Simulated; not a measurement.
# Timings for LuY2N3: PBE and r²SCAN

The system is a crystal of composition LuY2N3. A run at the r²SCAN level (6 atoms, 10×10×10 k mesh) needed 33 s, on 2 threads of an Arm Neoverse V2.

Cell: 6 atoms, space group I4/mmm, edges of 7.660 Å, angles of 154.2°, 154.2° and 36.9°, 14.22 Å³ per atom. Single points with forces, stress and bands on a path, run with an electronic-structure code. Settings: a 10×10×10 k mesh; no spin polarisation. Hardware for each run: 2 threads of an Arm Neoverse V2.

| Method | Basis | Gap (eV) | Pressure (GPa) | Largest force (eV/Å) | Wall time |
| --- | --- | --- | --- | --- | --- |
| PBE | PAW, 420 eV | 0.10 | 1.6 | 0.041 | 13 s |
| r²SCAN | PAW, 500 eV | 0.48 | 0.0 | 0.001 | 33 s |

No ratio is drawn from the two times, since the runs differ in settings.

The r²SCAN run was launched with `dft run input.yaml --threads 2 --pin off --max-ram 3686MiB --backend cpu --events-out ev --progress --plain --runs-dir out`.

Times are wall-clock times, each measured once on a shared host, where other jobs can slow it. The program was a development build of December 2026, and later builds may differ in speed. Gaps are read on the k mesh, which can miss the band edges. The results hold for the settings shown, and need not be converged.
